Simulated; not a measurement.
# Timings for Mg6Si: PBE, RPA@PBE and more

Mg6Si has 7 atoms, and is taken here with a charge of −1 and with spin multiplicity 2. A run at the RPA@PBE/def2-TZVPD level (253 basis functions) needed 26 s, on 4 threads of an Arm Neoverse V1, building on an earlier run. Every run below took under five minutes.

Neighbour distances: Mg–Si 2.63 to 2.93 Å, Mg–Mg 2.96 to 3.28 Å. Single points, run with an electronic-structure code. Settings: def2-TZVPD (253 functions); unrestricted; no search from other starts; started from an earlier run. Hardware for each run: 4 threads of an Arm Neoverse V1.

| Method | Energy (hartree) | Correlation energy (hartree) | Wall time | Notes |
| --- | --- | --- | --- | --- |
| PBE-D4 | −1489.16679 | – | 15 s | also forces |
| r²SCAN-D4 | −1489.83288 | – | 91 s |  |
| B3LYP-D4 | −1490.15069 | – | 36 s |  |
| HSE06-D4 | −1489.24869 | – | 41 s |  |
| PBE0-D4 | −1489.28453 | – | 90 s |  |
| MP2 | −1487.87213 | −1.30431 | 32 s | 11 frozen orbitals |
| RPA@PBE | −1488.60329 | −2.10856 | 26 s | 11 frozen orbitals |

No ratio to PBE-D4 is drawn for the higher levels, since the runs differ in settings. ⟨S²⟩ of the unrestricted determinant reaches 2.56, against 0.75 for a pure spin state.

The RPA@PBE run was launched with `dft run in.yaml --threads 4 --pin off --events-out ev --progress --plain --max-ram 4787MiB`.

Each time is the wall time of a single run on a shared host, where other jobs can slow it. The times of the program are those of a development build of December 2026. The results hold for the settings shown, and need not be converged.
